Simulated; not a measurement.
# How long does CCSD(T) take for N2HO?

N2HO has 4 atoms, and is taken here as neutral and with spin multiplicity 2. A run at the CCSD(T)/def2-QZVPP level (201 basis functions) took 6.2 min, on 4 threads of an Arm Neoverse V1. Every run below took under ten minutes.

Neighbour distances: N–O 1.23 Å, N–N 1.24 Å, N–H 1.04 Å. Single points, computed with an electronic-structure code. Settings: unrestricted.

| Method | Basis | Energy (hartree) | Correlation energy (hartree) | Wall time | Hardware | Notes |
| --- | --- | --- | --- | --- | --- | --- |
| BLYP | def2-QZVPP (201 functions) | −185.25032 | – | 13 s | 1 thread, Arm Neoverse V1 |  |
| PBE | def2-QZVPP (201 functions) | −185.08212 | – | 13 s | 1 thread, Arm Neoverse V1 |  |
| B97M-V | def2-QZVPP (201 functions) | −185.22197 | – | 19 s | 1 thread, Arm Neoverse V1 |  |
| r²SCAN | def2-QZVPP (201 functions) | −185.17799 | – | 11 s | 1 thread, Arm Neoverse V1 |  |
| HF | def2-QZVPP (201 functions) | −184.29302 | – | 21 s | 1 thread, Arm Neoverse V1 |  |
| B3LYP | def2-QZVPP (201 functions) | −185.26549 | – | 7.0 s | 1 thread, Arm Neoverse V1 |  |
| PBE0 | def2-QZVPP (201 functions) | −185.06380 | – | 8.0 s | 1 thread, Arm Neoverse V1 |  |
| ωB97M-V | def2-QZVPP (201 functions) | −185.20592 | – | 19 s | 1 thread, Arm Neoverse V1 |  |
| B2PLYP | def2-QZVPP (201 functions) | −185.14439 | – | 19 s | 1 thread, Arm Neoverse V1 | 3 frozen orbitals |
| CCSD(T) | def2-TZVPP (107 functions) | −184.91201 | −0.64726 | 9.5 s | 1 × NVIDIA H100 + 2 threads, AMD EPYC 7R13 (Zen 3) | 3 frozen orbitals |
| CCSD(T) | def2-QZVPP (201 functions) | −184.96337 | −0.68992 | 6.2 min | 4 threads, Arm Neoverse V1 | 3 frozen orbitals |

No ratio to PBE/def2-QZVPP is drawn for the higher levels, because of different hardware or settings or searches for a lower state. Some correlated runs don't start from the lowest Hartree–Fock determinant. ⟨S²⟩ of the unrestricted determinant reaches 1.31, against 0.75 for a pure spin state. The T1 diagnostic reaches 0.064, so coupled cluster is less dependable here than usual.

The CCSD(T)/def2-QZVPP run was launched with `dft run in.yaml --threads 4 --pin off --events-out ev --progress --plain --max-ram 9574MiB`.

Times are wall-clock times, each measured once on a host shared with other jobs, which makes it rough. Other jobs may have used the GPU too. The program was a development build of December 2026, and later builds may differ in speed. Unless noted, its times include a search for a lower state from other starts. The results hold for the settings shown, and need not be converged.
